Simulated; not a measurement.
# BaSn at 2 levels of theory: results, times and hardware

The system is a crystal of composition BaSn. A relaxation of cell and atoms at the r²SCAN level (4 atoms, 6×6×2 k mesh) took 4.8 min, on 1 thread of an Arm Neoverse V1. Every run below took under five minutes.

Starting cell: 4 atoms, space group P6_3mc, edges of 4.886, 4.886 and 7.825 Å, angles of 90°, 90° and 120°, 40.45 Å³ per atom. Relaxations of cell and atoms, computed with an electronic-structure code. Settings: a 6×6×2 k mesh; no spin polarisation.
- PBE (plane waves to 420 eV with PAW): 2.1 min on 1 thread of an Arm Neoverse V2; relaxed volume 56.74 Å³/atom, no gap
- r²SCAN (plane waves to 500 eV with PAW): 4.8 min on 1 thread of an Arm Neoverse V1; relaxed volume 55.54 Å³/atom, no gap

No cost ratio is given, since the runs differ in hardware and settings.

The r²SCAN run was launched with `dft run input.yaml --threads 1 --pin off --max-ram 3072MiB --backend cpu --events-out ev --progress --plain --runs-dir out`.

Times are wall-clock times, each measured once on a shared host, where other jobs can slow it. The times of the program are those of a development build of December 2026. Results belong to these settings; their convergence is not shown here.
